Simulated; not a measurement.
# C3H11GeNSi at 3 levels of theory: results, times and hardware

C3H11GeNSi (SMILES C[CH]1C[SiH2][NH][GeH2]1) has 17 atoms, and is taken here as neutral and with spin multiplicity 1. A run at the CCSD(T)/def2-SVP level (161 basis functions) took 53 s, on 4 threads of an Arm Neoverse V1. Every run below took under a minute.

Neighbour distances include: Ge–N 1.85 Å, Ge–C 1.99 Å, Si–N 1.74 Å, Si–C 1.90 Å. Single points, run with an electronic-structure code. Hardware for each run: 4 threads of an Arm Neoverse V1.

| Method | Basis | Energy (hartree) | Correlation energy (hartree) | Wall time | Notes |
| --- | --- | --- | --- | --- | --- |
| MP2 | def2-TZVPP (368 functions) | −2539.99271 | −1.11612 | 13 s | 18 frozen orbitals |
| CCSD(T) | def2-SVP (161 functions) | −2539.33511 | −1.02175 | 53 s | 18 frozen orbitals |

No ratio is drawn from the two times, since the runs differ in settings.

Another geometry was used too. Neighbour distances include: Ge–N 1.82 Å, Ge–C 1.99 Å, Si–N 1.73 Å, Si–C 1.90 Å. Single point, run with an electronic-structure code. Settings: def2-SVP (161 functions); no search from other starts. r²SCAN-D4 took 2.8 s on 4 threads of an Arm Neoverse V1. Result: energy −2541.60334 hartree.

The CCSD(T)/def2-SVP run was launched with `dft run input.yaml --threads 4 --pin off --max-ram 7830MiB --events-out events.jsonl --progress --plain --runs-dir runs`.

Times are wall-clock times, each measured once on a shared host, where other jobs can slow it. The times of the program are those of a development build of December 2026. Unless noted, its times include a search for a lower state from other starts. Results belong to these settings; their convergence is not shown here.
